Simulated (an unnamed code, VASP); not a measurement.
Timings for CaZn2S3: PBE and r²SCAN

The system is a crystal of composition CaZn2S3. A relaxation of cell and atoms at the r²SCAN+rVV10 level (6 atoms, 6×6×8 k mesh) finished in 43 min in VASP, with 1 MPI rank on an AMD EPYC (Zen 5).

Starting cell: 6 atoms, space group P6/mmm, edges of 6.317, 6.317 and 3.378 Å, angles of 90°, 90° and 120°, 19.46 Å³ per atom. Relaxation of cell and atoms, run with VASP 6.6.1. Settings: plane waves to 550 eV with PAW (Ca_sv, S, Zn); a 6×6×8 k mesh; no spin polarisation. r²SCAN+rVV10 took 43 min with 1 MPI rank on an AMD EPYC (Zen 5). Result: relaxed volume 19.95 Å³/atom, no gap.

The time of r²SCAN+rVV10 includes a first relaxation with PBE, which took 7.0 min.

Starting cell: 6 atoms, space group P6/mmm, edges of 5.809, 5.809 and 4.110 Å, angles of 90°, 90° and 120°, 20.02 Å³ per atom. Relaxation of cell and atoms, run with the unnamed code. Settings: plane waves to 420 eV with PAW; a 6×6×10 k mesh; no spin polarisation; PBE. Result: relaxed volume 20.54 Å³/atom, no gap.

Each step of the r²SCAN+rVV10 run was launched with:
    mpirun -np 1 vasp_std > vasp.out

Times are wall-clock times, each measured once on a host shared with other jobs, which makes it rough. The results hold for the settings shown, and need not be converged.
